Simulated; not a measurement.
# C39H27F3O9S4 at 2 levels of theory: results, times and hardware

C39H27F3O9S4 (SMILES COc1ccc(-c2sc(-c3sc(-c4sc(-c5sc(-c6ccc(C(F)=C(F)F)cc6)c6c5OCCO6)c5c4OCCO5)c4c3OCCO4)c3c2OCCO3)cc1) has 82 atoms, and is taken here as neutral and with spin multiplicity 3, which need not be its ground state. A run at the PBE0-D4/def2-TZVP level (1891 basis functions) finished in 50 s, on one NVIDIA H100 GPU and 11 threads of an AMD EPYC 7R13 (Zen 3). Every run below took under a minute.

Neighbour distances include: C–S 1.75 to 1.76 Å, C–F 1.32 to 1.36 Å, C–O 1.36 to 1.43 Å, C–C 1.36 to 1.52 Å. Single points, run with an electronic-structure code. Settings: def2-TZVP (1891 functions); unrestricted; no search from other starts; density fitting. Each one ran with one NVIDIA H100 GPU and 11 threads of an AMD EPYC 7R13 (Zen 3).

| Method | Energy (hartree) | Wall time | Notes |
| --- | --- | --- | --- |
| PBE-D4 | −4069.17218 | 21 s | started from an earlier run |
| PBE0-D4 | −4069.34005 | 50 s |  |

No ratio is drawn from the two times, since the runs differ in settings.

The PBE0-D4 run was launched with `dft run in.yaml --threads 11 --pin off --events-out ev --progress --plain --max-ram 174080MiB --backend cuda --devices 0, --max-vram 75GiB`.

Times are wall-clock times, each measured once on a shared host, where other jobs can slow it. The program was a development build of December 2026, and later builds may differ in speed. Results belong to these settings; their convergence is not shown here.
